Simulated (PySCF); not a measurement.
# What WP04 and PBE0 cost for C8H7Cl

C8H7Cl (SMILES C=CC1=C(Cl)C2C=CC12) has 16 atoms, and is taken here as neutral and with spin multiplicity 1. An NMR calculation at the PBE0/pcSseg-1 level (195 basis functions) finished in 28 s in PySCF, on 1 thread of an Arm Neoverse V2. Every run below took under a minute.

Neighbour distances: C–Cl 1.70 Å, C–C 1.33 to 1.56 Å, C–H 1.07 to 1.08 Å. NMR calculations, computed with PySCF 2.14.0 (with in-house routines). Settings: density fitting. Each one ran with 1 thread of an Arm Neoverse V2.
- PBE0 (pcSseg-1, 195 functions; also field gradients): 28 s; mean C shielding 65.7 ppm, mean H shielding 26.06 ppm, HOMO–LUMO gap 5.24 eV
- WP04 (IGLO-II, 253 functions; continuum solvent, benzene): 44 s; mean C shielding 58.3 ppm, mean H shielding 27.07 ppm, HOMO–LUMO gap 4.30 eV

No cost ratio is given, since the runs differ in settings.

Times are wall-clock times, each measured once on a shared host, where other jobs can slow it. Results belong to these settings; their convergence is not shown here.
